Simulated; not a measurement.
# AlSi2HF3: results and run times by method

AlSi2HF3 (SMILES F[SiH]=[Si+][Al]([F])[F]) has 7 atoms, and is taken here with a charge of +1 and with spin multiplicity 1. A run at the r²SCAN-D4/def2-SVP level (101 basis functions) finished in 1.2 s, on 2 threads of an Intel Xeon 6975P-C (Granite Rapids).

Neighbour distances include: Si–Si 2.33 Å, Al–Si 2.47 Å, Si–F 1.60 Å, Al–F 1.63 to 1.66 Å. Single points, run with an electronic-structure code. Hardware for each run: 2 threads of an Intel Xeon 6975P-C (Granite Rapids).

| Method | Basis | Energy (hartree) | HOMO–LUMO gap (eV) | Wall time | Notes |
| --- | --- | --- | --- | --- | --- |
| r²SCAN-D4 | def2-SVP (101 functions) | −1120.67184 | 2.25 | 1.2 s | no search from other starts |
| HF | STO-3G (43 functions) | −1104.75810 | – | 0.18 s |  |

No cost ratio is given, since the runs differ in settings.

The r²SCAN-D4/def2-SVP run was launched with `dft run input.yaml --threads 2 --pin off --max-ram 4350MiB --events-out events.jsonl --progress --plain --runs-dir runs`.

Times are wall-clock times, each measured once on a host shared with other jobs, which makes it rough. The times of the program are those of a development build of December 2026. Unless noted, its times include a search for a lower state from other starts. Results belong to these settings; their convergence is not shown here.
